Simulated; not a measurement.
# CH6OSSiSn: results and run times by method

CH6OSSiSn has 11 atoms, and is taken here with a charge of +1 and with spin multiplicity 2. A run at the CCSD(T)/def2-TZVPP level (280 basis functions) needed 32 s, on one NVIDIA H100 GPU and 2 threads of an AMD EPYC 7R13 (Zen 3). Every run below took under a minute.

Neighbour distances include: Sn–S 2.41 Å, Sn–O 1.99 Å, C–S 1.81 Å, Si–O 1.63 Å. Single points, run with an electronic-structure code. Settings: unrestricted; core potential. Each one ran with one NVIDIA H100 GPU and 2 threads of an AMD EPYC 7R13 (Zen 3).

| Method | Basis | Energy (hartree) | Correlation energy (hartree) | Wall time | Notes |
| --- | --- | --- | --- | --- | --- |
| PBE-D4 | def2-TZVPP (280 functions) | −1018.32994 | – | 7.5 s |  |
| r²SCAN-D4 | def2-TZVPP (280 functions) | −1018.74582 | – | 21 s |  |
| B3LYP-D4 | def2-TZVPP (280 functions) | −1018.91217 | – | 12 s |  |
| PBE0-D4 | def2-TZVPP (280 functions) | −1018.39309 | – | 19 s |  |
| ωB97M-V | def2-TZVPP (280 functions) | −1018.62735 | – | 22 s |  |
| B2PLYP | def2-TZVPP (280 functions) | −1018.23246 | – | 12 s | 16 frozen orbitals |
| MP2 | def2-QZVPP (516 functions) | −1017.20311 | −1.24677 | 17 s | 16 frozen orbitals |
| CCSD(T) | def2-TZVPP (280 functions) | −1016.98980 | −1.06233 | 32 s | 16 frozen orbitals |

No ratio to PBE-D4/def2-TZVPP is drawn for the higher levels, because of different settings or searches for a lower state.

The CCSD(T)/def2-TZVPP run was launched with `dft run in.yaml --threads 2 --pin off --events-out ev --progress --plain --max-ram 32768MiB --backend cuda --devices 0, --max-vram 18GiB`.

Each time is the wall time of a single run on a host shared with other jobs, which makes it rough. Other jobs may have used the GPU too. The times of the program are those of a development build of December 2026. Unless noted, its times include a search for a lower state from other starts. Results belong to these settings; their convergence is not shown here.
